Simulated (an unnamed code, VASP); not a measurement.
# How long does HSE06 take for Si24NO46?

The system is a supercell of composition Si24NO46 with a charge of −1 per cell. A run at the HSE06 level (71 atoms, 1×1×1 shifted k mesh) needed 3.9 min in the unnamed code, on 7 threads of an Arm Neoverse V2.

Cell: 71 atoms, edges of 9.902, 9.902 and 10.886 Å, angles of 90°, 90° and 120°, 13.02 Å³ per atom. Single points with forces, populations and analysis of states, computed with the unnamed code. Settings: a 1×1×1 shifted k mesh; symmetry off.
- r²SCAN (plane waves to 500 eV with PAW; no spin polarisation): 45 s on 7 threads of an Arm Neoverse V2; gap 4.84 eV, largest force 0.290 eV/Å
- r²SCAN (plane waves to 500 eV with PAW; spin-polarised): 5.7 s on one NVIDIA GB200 GPU and 8 threads of an Arm Neoverse V2; gap 4.84 eV, largest force 0.289 eV/Å
- HSE06 (plane waves to 420 eV with PAW; no spin polarisation): 3.9 min on 7 threads of an Arm Neoverse V2; gap 5.82 eV, largest force 0.393 eV/Å

No ratio to r²SCAN (CPU) is drawn for HSE06, since the runs differ in settings.

The cell is the same as above. Single point with forces, stress and populations, run with VASP 6.6.1. Settings: plane waves to 520 eV with PAW (N, O, Si); a 1×1×1 shifted k mesh; spin-polarised; symmetry off. PBEsol result: largest force 0.068 eV/Å.

The HSE06 run was launched with `dft run in.yaml --threads 7 --pin off --max-ram 13300MiB --runs-dir r --events-out ev --progress --plain`.

Each time is the wall time of a single run on a shared host, where other jobs can slow it. Other jobs may have used the GPU too. The times of the unnamed code are those of a development build of December 2026. With spin, its times can include a search for a lower state. Gaps lie between the cell's highest filled and lowest empty level on the k mesh. The 1×1×1 mesh is coarse, and a denser one would cost more. Some runs may not have reached the lowest state. Results belong to these settings; their convergence is not shown here.
